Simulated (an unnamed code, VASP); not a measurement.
# What PBE and HSE06 cost for Al4SbP3

The system is a crystal of composition Al4SbP3. A run at the HSE06 level (8 atoms, 4×4×4 k mesh) finished in 3.2 min in the unnamed code, on 4 threads of an Intel Xeon at 2.5 GHz (Skylake/Cascade Lake).

Cell: 8 atoms, space group P-43m, edges of 5.650 Å, angles of 90°, 22.55 Å³ per atom. Single points with forces, stress and bands on a path, computed with the unnamed code. Settings: a 4×4×4 k mesh; no spin polarisation. Each run used 4 threads of an Intel Xeon at 2.5 GHz (Skylake/Cascade Lake).

| Method | Basis | Gap (eV) | Pressure (GPa) | Largest force (eV/Å) | Wall time | Notes |
| --- | --- | --- | --- | --- | --- | --- |
| PBE | PAW, 420 eV | 0.60 | 1.3 | 0.056 | 10 s |  |
| r²SCAN | PAW, 500 eV | 0.90 | 0.0 | 0.000 | 10 s |  |
| HSE06 | PAW, 420 eV | 1.20 | −0.2 | 0.008 | 3.2 min | also fields on a grid |
| PBE0 | PAW, 420 eV | 1.85 | −0.3 | 0.009 | 3.1 min | also fields on a grid |

No ratio to PBE is drawn for r²SCAN, HSE06 or PBE0, since the runs differ in settings. The gap is 0.60 eV wider with HSE06 than with PBE.

Starting cell: 8 atoms, space group P-43m, edges of 5.683 Å, angles of 90°, 22.94 Å³ per atom. Relaxation of cell and atoms, computed with VASP 6.6.1. Settings: plane waves to 550 eV with PAW (Al, P, Sb); a 4×4×4 k mesh; no spin polarisation. r²SCAN result: relaxed volume 22.52 Å³/atom, gap 0.87 eV.

The HSE06 run was launched with `dft run input.yaml --threads 4 --pin off --max-ram 6451MiB --backend cpu --events-out ev --progress --plain --runs-dir out`.

Each time is the wall time of a single run on a host shared with other jobs, which makes it rough. The unnamed code was a development build of December 2026, and later builds may differ in speed. Gaps are read on the k mesh, which can miss the band edges. The results hold for the settings shown, and need not be converged.
